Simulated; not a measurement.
# Al2Cl4F2 at 2 levels of theory: results, times and hardware

Al2Cl4F2 (SMILES [F][Al-]1([Cl])[Cl+][Al-]([F])([Cl])[Cl+]1) has 8 atoms, and is taken here as neutral and with spin multiplicity 3, which need not be its ground state. A run at the ωB97/def2-SVP level (136 basis functions) finished in 36 s, on 4 threads of an Arm Neoverse V1. Every run below took under a minute.

Neighbour distances: Al–Cl 2.02 to 2.21 Å, Al–F 1.65 Å. Single point, computed with an electronic-structure code. Settings: def2-SVP (136 functions); unrestricted; no search from other starts. r²SCAN-D4 took 33 s on 2 threads of an AMD EPYC 7R43 (Zen 3). Result: energy −2524.40909 hartree.

Another geometry was used too. Neighbour distances: Al–Cl 1.86 to 2.32 Å, Al–F 1.67 to 1.72 Å. The geometry need not be a minimum. Single point with forces, computed with an electronic-structure code. Settings: def2-SVP (136 functions); unrestricted. ωB97 took 36 s on 4 threads of an Arm Neoverse V1. Result: energy −2524.55997 hartree, dipole 4.30 D.

The ωB97 run was launched with `dft run in.yaml --threads 4 --pin off --events-out ev --progress --plain --max-ram 11315MiB`.

Times are wall-clock times, each measured once on a host shared with other jobs, which makes it rough. The program was a development build of December 2026, and later builds may differ in speed. Unless noted, its times include a search for a lower state from other starts. The results hold for the settings shown, and need not be converged.
